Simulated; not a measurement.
# What HF and r²SCAN cost for BSiNH4F

BSiNH4F (SMILES [NH]B[SiH2]F) has 8 atoms, and is taken here as neutral and with spin multiplicity 2. A run at the r²SCAN-D4/def2-SVP level (80 basis functions) took 4.8 s, on 1 thread of an Arm Neoverse V1. Every run below took under ten seconds.

Neighbour distances include: Si–F 1.62 Å, B–Si 2.02 Å, B–N 1.30 Å, Si–H 1.46 Å. Single points, computed with an electronic-structure code. Settings: unrestricted. Each one ran with 1 thread of an Arm Neoverse V1.

| Method | Basis | Energy (hartree) | Wall time | Notes |
| --- | --- | --- | --- | --- |
| r²SCAN-D4 | def2-SVP (80 functions) | −470.99967 | 4.8 s | no search from other starts |
| HF | STO-3G (28 functions) | −464.06660 | 0.26 s |  |

No cost ratio is given, since the runs differ in settings.

The r²SCAN-D4/def2-SVP run was launched with `dft run input.yaml --threads 1 --pin off --max-ram 2610MiB --events-out events.jsonl --progress --plain --runs-dir runs`.

Each time is the wall time of a single run on a host shared with other jobs, which makes it rough. The program was a development build of December 2026, and later builds may differ in speed. Unless noted, its times include a search for a lower state from other starts. The results hold for the settings shown, and need not be converged.
